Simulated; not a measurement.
# Si2NH2F2: results and run times by method

Si2NH2F2 (SMILES N[Si](F)=[Si]F) has 7 atoms, and is taken here as neutral and with spin multiplicity 2. A run at the r²SCAN-D4/def2-SVP level (88 basis functions) took 1.4 s, on 2 threads of an Intel Xeon 6975P-C (Granite Rapids).

Neighbour distances: Si–Si 2.21 Å, Si–F 1.64 to 1.68 Å, Si–N 1.72 Å, N–H 1.01 Å. Single points, run with an electronic-structure code. Settings: unrestricted. Hardware for each run: 2 threads of an Intel Xeon 6975P-C (Granite Rapids).
- r²SCAN-D4 (def2-SVP, 88 functions; no search from other starts): 1.4 s; energy −834.13239 hartree
- HF (STO-3G, 35 functions): 0.18 s; energy −822.12231 hartree

No cost ratio is given, since the runs differ in settings.

The r²SCAN-D4/def2-SVP run was launched with `dft run input.yaml --threads 2 --pin off --max-ram 4350MiB --events-out events.jsonl --progress --plain --runs-dir runs`.

Times are wall-clock times, each measured once on a shared host, where other jobs can slow it. The program was a development build of December 2026, and later builds may differ in speed. Unless noted, its times include a search for a lower state from other starts. Results belong to these settings; their convergence is not shown here.
